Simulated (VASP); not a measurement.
# What PBEsol and r²SCAN cost for Ti3Zn

The system is a crystal of composition Ti3Zn. A relaxation of cell and atoms at the r²SCAN level (4 atoms, 6×6×6 k mesh) finished in 5.4 min in VASP, with 1 MPI rank on an AMD EPYC (Zen 5).

Starting cell: 4 atoms, space group Pm-3m, edges of 4.004 Å, angles of 90°, 16.05 Å³ per atom. Relaxations of cell and atoms, computed with VASP 6.6.1. Settings: a 6×6×6 k mesh; no spin polarisation. Each one ran with 1 MPI rank on an AMD EPYC (Zen 5).
- PBEsol (plane waves to 500 eV with PAW (Ti_sv, Zn)): 70 s; relaxed volume 15.55 Å³/atom, no gap
- r²SCAN (plane waves to 550 eV with PAW (Ti_sv, Zn)): 5.4 min; relaxed volume 16.10 Å³/atom, no gap

No cost ratio is given, since the runs differ in settings. The time of r²SCAN includes a first relaxation with PBE, which took 54 s.

Each step of the r²SCAN run was launched with `mpirun -np 1 vasp_std > vasp.out`.

Each time is the wall time of a single run on a host shared with other jobs, which makes it rough. Results belong to these settings; their convergence is not shown here.
